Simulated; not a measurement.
# InGa15P16 at 2 levels of theory: results, times and hardware

The system is a periodic cell of composition InGa15P16. A run at the HSE06 level (64 atoms, 1×1×1 k mesh) finished in 35 s, on one NVIDIA H100 GPU and 4 threads of an AMD EPYC 7R13 (Zen 3).

Cell: 64 atoms, edges of 10.932 Å, angles of 90°, 20.41 Å³ per atom. Single point with forces, populations and analysis of states, run with an electronic-structure code. Settings: plane waves to 420 eV with PAW; a 1×1×1 k mesh; no spin polarisation. HSE06 took 35 s on one NVIDIA H100 GPU and 4 threads of an AMD EPYC 7R13 (Zen 3). Result: gap 2.26 eV, largest force 0.076 eV/Å.

Starting cell: 64 atoms, edges of 10.930 Å, angles of 90°, 20.40 Å³ per atom. Relaxation of the atoms and part of the cell, run with an electronic-structure code. Further output: populations. Settings: plane waves to 420 eV with PAW; a 1×1×1 shifted k mesh; no spin polarisation; symmetry off. PBEsol took 9.8 s on one NVIDIA H100 GPU and 4 threads of an AMD EPYC 7R13 (Zen 3). Result: relaxed volume 20.41 Å³/atom, gap 1.88 eV.

The HSE06 run was launched with `dft run in.yaml --threads 4 --pin off --max-ram 42750MiB --runs-dir r --events-out ev --progress --plain --backend cuda --devices 0, --max-vram 37GiB`.

Times are wall-clock times, each measured once on a shared host, where other jobs can slow it. Other jobs may have used the GPU too. The times of the program are those of a development build of December 2026. Gaps are read on the k mesh, which can miss the band edges. The results hold for the settings shown, and need not be converged.
